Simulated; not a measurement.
# Timings for C2H3BSi: PBE, CCSD(T) and more

C2H3BSi has 7 atoms, and is taken here as neutral and with spin multiplicity 1. A run at the CCSD(T)/def2-TZVPP level (177 basis functions) needed 32 s, on 2 threads of an Arm Neoverse V1. Every run below took under a minute.

Neighbour distances include: Si–C 1.80 Å, C–C 1.24 Å, B–C 1.48 Å, Si–H 1.52 Å. Single points, computed with an electronic-structure code. Settings: def2-TZVPP (177 functions). Each one ran with 2 threads of an Arm Neoverse V1.
- PBE-D4: 1.8 s; energy −391.98706 hartree
- r²SCAN-D4: 4.1 s; energy −392.18277 hartree
- B3LYP-D4: 2.7 s; energy −392.32000 hartree
- PBE0-D4: 2.6 s; energy −392.01936 hartree, HOMO–LUMO gap 3.93 eV
- ωB97M-V: 7.5 s; energy −392.21244 hartree
- CCSD(T) (8 frozen orbitals): 32 s; energy −391.58327 hartree, correlation energy −0.55154 hartree

On like hardware and at like settings, r²SCAN-D4 took about 2.3 times as long as PBE-D4, ωB97M-V about 4.3 times and CCSD(T) about 18 times.

The CCSD(T) run was launched with `dft run in.yaml --threads 2 --pin off --events-out ev --progress --plain --max-ram 4352MiB`.

Each time is the wall time of a single run on a host shared with other jobs, which makes it rough. The times of the program are those of a development build of December 2026. Unless noted, its times include a search for a lower state from other starts. The results hold for the settings shown, and need not be converged.
